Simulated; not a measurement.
# What PBE0 and CCSD(T) cost for C4H6FNa

C4H6FNa has 12 atoms, and is taken here as neutral and with spin multiplicity 1. A run at the CCSD(T)/def2-SVP level (115 basis functions) finished in 19 s, on 2 threads of an Arm Neoverse V2. Every run below took under a minute.

Neighbour distances: Na–F 1.90 Å, Na–C 2.77 Å, C–C 1.34 to 1.46 Å, C–H 1.09 Å. Single points, run with an electronic-structure code. Each one ran with 2 threads of an Arm Neoverse V2.
- PBE0 (def2-SVPD, 169 functions; also forces): 4.8 s; energy −417.55189 hartree, HOMO–LUMO gap 4.09 eV, dipole 9.30 D
- MP2 (def2-TZVPP, 271 functions; 6 frozen orbitals): 7.2 s; energy −417.45068 hartree, correlation energy −1.08971 hartree
- CCSD(T) (def2-SVP, 115 functions; 6 frozen orbitals): 19 s; energy −416.81375 hartree, correlation energy −0.81187 hartree

No ratio to PBE0/def2-SVPD is drawn for MP2/def2-TZVPP or CCSD(T)/def2-SVP, since the runs differ in settings.

The CCSD(T)/def2-SVP run was launched with `dft run input.yaml --threads 2 --pin off --max-ram 4350MiB --events-out events.jsonl --progress --plain --runs-dir runs`.

Each time is the wall time of a single run on a host shared with other jobs, which makes it rough. The times of the program are those of a development build of December 2026. Unless noted, its times include a search for a lower state from other starts. Results belong to these settings; their convergence is not shown here.
